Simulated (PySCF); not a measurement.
# C6H10ClF: results and run times by method

C6H10ClF (SMILES FC1CCC(Cl)CC1) has 18 atoms, and is taken here as neutral and with spin multiplicity 1. An NMR calculation at the B3LYP/pcSseg-1 level (193 basis functions) took 21 s in PySCF, on 1 thread of an Intel Xeon 6975P-C (Granite Rapids).

Neighbour distances: C–Cl 1.80 Å, C–F 1.38 Å, C–C 1.52 to 1.53 Å, C–H 1.09 to 1.10 Å. NMR calculation, computed with PySCF 2.14.0 (with in-house routines). Settings: pcSseg-1 (193 functions); density fitting. B3LYP took 21 s on 1 thread of an Intel Xeon 6975P-C (Granite Rapids). Result: mean C shielding 131.8 ppm, mean H shielding 29.37 ppm, HOMO–LUMO gap 8.75 eV.

Another geometry was used too. Neighbour distances: C–Cl 1.80 Å, C–F 1.39 Å, C–C 1.52 to 1.53 Å, C–H 1.09 to 1.10 Å. Single point, run with PySCF 2.14.0 (with in-house routines). Settings: pcSseg-1 (193 functions); density fitting. BHandHLYP took 6.7 s on 1 thread of an AMD EPYC 9R45 (Zen 5). Result: energy −794.45902 hartree, HOMO–LUMO gap 11.34 eV, dipole 2.61 D.

Each time is the wall time of a single run on a host shared with other jobs, which makes it rough. Results belong to these settings; their convergence is not shown here.
